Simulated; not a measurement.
# Timings for C2H4F2Ge: PBE, CCSD(T) and more

C2H4F2Ge (SMILES F[CH]1[CH2][GeH]1[F]) has 9 atoms, and is taken here as neutral and with spin multiplicity 1. A run at the CCSD(T)/def2-TZVPP level (228 basis functions) needed 77 s, on 4 threads of an Intel Xeon Platinum 8559C (Emerald Rapids).

Neighbour distances include: Ge–F 1.74 Å, Ge–C 1.93 Å, C–F 1.36 Å, C–C 1.53 Å. Single points, computed with an electronic-structure code. Each one ran with 4 threads of an Intel Xeon Platinum 8559C (Emerald Rapids).

| Method | Basis | Energy (hartree) | Correlation energy (hartree) | HOMO–LUMO gap (eV) | Dipole (D) | Wall time | Notes |
| --- | --- | --- | --- | --- | --- | --- | --- |
| PBE-D4 | def2-TZVPP (228 functions) | −2354.79717 | – | 4.60 | 1.21 | 1.3 s | also forces |
| r²SCAN-D4 | def2-TZVPP (228 functions) | −2355.26197 | – | 5.15 | 1.26 | 2.4 s | also forces |
| B3LYP-D4 | def2-TZVPP (228 functions) | −2355.45430 | – | 6.28 | 1.26 | 2.7 s | also forces |
| PBE0-D4 | def2-TZVPP (228 functions) | −2354.85575 | – | 6.79 | – | 1.8 s |  |
| ωB97X-V | def2-TZVPP (228 functions) | −2355.11779 | – | 11.25 | – | 3.9 s |  |
| B2PLYP | def2-TZVPP (228 functions) | −2354.85085 | – | – | – | 3.0 s | 13 frozen orbitals |
| MP2 | def2-QZVPP (437 functions) | −2353.86094 | −1.41876 | – | – | 13 s | 13 frozen orbitals |
| CCSD(T) | def2-TZVPP (228 functions) | −2353.52941 | −1.14220 | – | – | 77 s | 13 frozen orbitals |

On like hardware and at like settings, r²SCAN-D4/def2-TZVPP took about 1.8 times as long as PBE-D4/def2-TZVPP, and B3LYP-D4/def2-TZVPP about 2.1 times. No ratio to PBE-D4/def2-TZVPP is drawn for the other higher levels, since the runs differ in settings.

The CCSD(T)/def2-TZVPP run was launched with `dft run in.yaml --threads 4 --pin off --events-out ev --progress --plain --max-ram 10444MiB`.

Each time is the wall time of a single run on a shared host, where other jobs can slow it. The program was a development build of December 2026, and later builds may differ in speed. Unless noted, its times include a search for a lower state from other starts. Results belong to these settings; their convergence is not shown here.
